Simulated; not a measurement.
# CH11OPSi3 at 2 levels of theory: results, times and hardware

CH11OPSi3 (SMILES C[SiH](O[SiH3])P[SiH3]) has 17 atoms, and is taken here as neutral and with spin multiplicity 3, which need not be its ground state. A run at the PBE0/def2-SVPD level (227 basis functions) needed 48 s, on 4 threads of an Arm Neoverse V1. Every run below took under a minute.

Neighbour distances include: Si–P 2.26 to 2.27 Å, Si–O 1.66 to 1.67 Å, Si–C 1.86 Å, P–H 1.43 Å. Single point, computed with an electronic-structure code. Settings: def2-SVPD (227 functions); unrestricted. PBE0 took 48 s on 4 threads of an Arm Neoverse V1. Result: energy −1328.59329 hartree.

Another geometry was used too. Neighbour distances include: Si–P 2.23 to 2.24 Å, Si–O 1.62 Å, Si–C 1.90 Å, P–H 1.38 Å. Single point, computed with an electronic-structure code. Settings: def2-SVP (155 functions); unrestricted; no search from other starts. r²SCAN-D4 took 9.9 s on 4 threads of an Arm Neoverse V1. Result: energy −1329.02424 hartree.

The PBE0/def2-SVPD run was launched with `dft run input.yaml --threads 4 --pin off --max-ram 7830MiB --events-out events.jsonl --progress --plain --runs-dir runs`.

Each time is the wall time of a single run on a shared host, where other jobs can slow it. The program was a development build of December 2026, and later builds may differ in speed. Unless noted, its times include a search for a lower state from other starts. The results hold for the settings shown, and need not be converged.
